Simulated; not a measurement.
# Timings for BH3SO2: PBE, CCSD(T) and more

BH3SO2 has 7 atoms, and is taken here as neutral and with spin multiplicity 1. A run at the CCSD(T)/def2-TZVPP level (177 basis functions) finished in 51 s, on 2 threads of an Arm Neoverse V1. Every run below took under a minute.

Neighbour distances: B–O 1.21 to 1.32 Å, S–H 1.34 Å, O–H 0.98 Å. No bond of normal length joins BHO2 and H2S, which come within 2.24 Å. Single points, run with an electronic-structure code. Settings: def2-TZVPP (177 functions). Each run used 2 threads of an Arm Neoverse V1.
- PBE-D4: 1.8 s; energy −575.11034 hartree
- r²SCAN-D4: 3.9 s; energy −575.35824 hartree
- B3LYP-D4: 2.4 s; energy −575.51091 hartree
- PBE0-D4: 2.4 s; energy −575.14127 hartree, HOMO–LUMO gap 8.40 eV
- ωB97M-V: 8.0 s; energy −575.39883 hartree
- CCSD(T) (8 frozen orbitals): 51 s; energy −574.68223 hartree, correlation energy −0.80894 hartree

With matching settings and hardware, r²SCAN-D4 took about 2.1 times as long as PBE-D4, ωB97M-V about 4.4 times and CCSD(T) about 28 times.

The CCSD(T) run was launched with `dft run in.yaml --threads 2 --pin off --events-out ev --progress --plain --max-ram 4352MiB`.

Times are wall-clock times, each measured once on a host shared with other jobs, which makes it rough. The times of the program are those of a development build of December 2026. Unless noted, its times include a search for a lower state from other starts. Results belong to these settings; their convergence is not shown here.
